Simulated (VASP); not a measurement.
How long does r²SCAN take for Ga13B3As16?

The system is a periodic cell of composition Ga13B3As16. A run at the r²SCAN level (64 atoms, 1×1×1 shifted k mesh) finished in 11 min in VASP, on one NVIDIA H100 GPU and 1 MPI rank on an AMD EPYC 7R13 (Zen 3).

Cell: 64 atoms, edges of 10.980 Å, angles of 90°, 20.68 Å³ per atom. Single points with forces and stress, computed with VASP 6.6.1. Settings: a 1×1×1 shifted k mesh; no spin polarisation; symmetry off.

Method  Basis                      Gap (eV)  Pressure (GPa)  Largest force (eV/Å)  Wall time  Hardware
PBEsol  PAW (As, B, Ga_d), 560 eV  1.15      0.2             0.037                 20 min     1 MPI rank, Intel Xeon
r²SCAN  PAW (As, B, Ga_d), 520 eV  1.50      0.6             0.325                 11 min     1 × NVIDIA H100 + 1 MPI rank, AMD EPYC 7R13 (Zen 3)

No cost ratio is given, since the runs differ in hardware and settings. The time of r²SCAN includes a first step with PBE, which took 4.0 min.

Each step of the r²SCAN run was launched with:
    mpirun -np 1 vasp_std > vasp.out

Times are wall-clock times, each measured once on a shared host, where other jobs can slow it. Other jobs may have used the GPU too. Gaps are read on the k mesh, which can miss the band edges. Results belong to these settings; their convergence is not shown here.
